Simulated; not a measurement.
# Li5 at 10 levels of theory: results, times and hardware

Li5 has 5 atoms, and is taken here as neutral and with spin multiplicity 2. A run at the CCSD(T)/def2-TZVPD level (85 basis functions) finished in 6.0 s, on 4 threads of an Intel Xeon Platinum 8488C (Sapphire Rapids), building on an earlier run. Every run below took under ten seconds.

Neighbour distances: Li–Li 2.71 to 3.11 Å. Single points, computed with an electronic-structure code. Settings: unrestricted; no search from other starts. Each one ran with 4 threads of an Intel Xeon Platinum 8488C (Sapphire Rapids).

| Method | Basis | Energy (hartree) | Correlation energy (hartree) | Wall time | Notes |
| --- | --- | --- | --- | --- | --- |
| PBE | def2-TZVP (70 functions) | −37.44089 | – | 0.85 s | started from an earlier run |
| r²SCAN | def2-TZVP (70 functions) | −37.52641 | – | 1.7 s | started from an earlier run |
| HF | 6-31G (45 functions) | −37.19873 | – | 0.20 s |  |
| B3LYP | def2-TZVP (70 functions) | −37.58185 | – | 2.0 s | started from an earlier run |
| HSE06 | def2-TZVP (70 functions) | −37.45634 | – | 1.3 s | started from an earlier run |
| LC-ωPBE | def2-TZVP (70 functions) | −37.47755 | – | 2.0 s | started from an earlier run |
| B2PLYP | def2-TZVP (70 functions) | −37.50247 | – | 1.3 s | no frozen orbitals; started from an earlier run |
| MP2 | def2-TZVP (70 functions) | −37.39728 | −0.18755 | 0.35 s | no frozen orbitals; started from an earlier run |
| RPA@PBE | def2-TZVP (70 functions) | −37.64289 | −0.45240 | 1.2 s | no frozen orbitals; started from an earlier run |
| CCSD(T) | def2-TZVPD (85 functions) | −37.44960 | −0.23942 | 6.0 s | no frozen orbitals; started from an earlier run |

No ratio to PBE/def2-TZVP is drawn for the higher levels, because of different settings or a start from an earlier run. ⟨S²⟩ of the unrestricted determinant reaches 1.61, against 0.75 for a pure spin state. The T1 diagnostic reaches 0.084, so coupled cluster is less dependable here than usual.

The CCSD(T)/def2-TZVPD run was launched with `dft run in.yaml --threads 4 --pin off --events-out ev --progress --plain --max-ram 3916MiB`.

Times are wall-clock times, each measured once on a host shared with other jobs, which makes it rough. The program was a development build of December 2026, and later builds may differ in speed. The results hold for the settings shown, and need not be converged.
